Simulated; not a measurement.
# In16O23Cl: results and run times by method

The system is a supercell of composition In16O23Cl with a charge of +1 per cell. A run at the HSE06 level (40 atoms, 1×1×1 shifted k mesh) needed 51 s, on 8 threads of an AMD EPYC 7R43 (Zen 3), building on an earlier run. Every run below took under a minute.

Cell: 40 atoms, edges of 8.910 Å, angles of 109.5°, 13.61 Å³ per atom. Single points with forces, run with an electronic-structure code. Settings: a 1×1×1 shifted k mesh; no spin polarisation. Each run used 8 threads of an AMD EPYC 7R43 (Zen 3).

| Method | Basis | Gap (eV) | Largest force (eV/Å) | Wall time | Notes |
| --- | --- | --- | --- | --- | --- |
| PBE | PAW (an earlier set), 550 eV | 3.58 | 0.006 | 7.7 s |  |
| r²SCAN | PAW (an earlier set), 500 eV | 4.08 | 0.168 | 8.6 s |  |
| HSE06 | PAW (an earlier set), 420 eV | 5.07 | 0.290 | 51 s | started from an earlier run; also populations and analysis of states |

No ratio to PBE is drawn for r²SCAN or HSE06, since the runs differ in settings.

The HSE06 run was launched with `dft run input.yaml --threads 8 --pin off --max-ram 19783MiB --backend cpu --events-out ev --progress --plain --runs-dir out`.

Times are wall-clock times, each measured once on a shared host, where other jobs can slow it. The program was a development build of December 2026, and later builds may differ in speed. Gaps lie between the cell's highest filled and lowest empty level on the k mesh. The 1×1×1 mesh is coarse, and a denser one would cost more. Results belong to these settings; their convergence is not shown here.
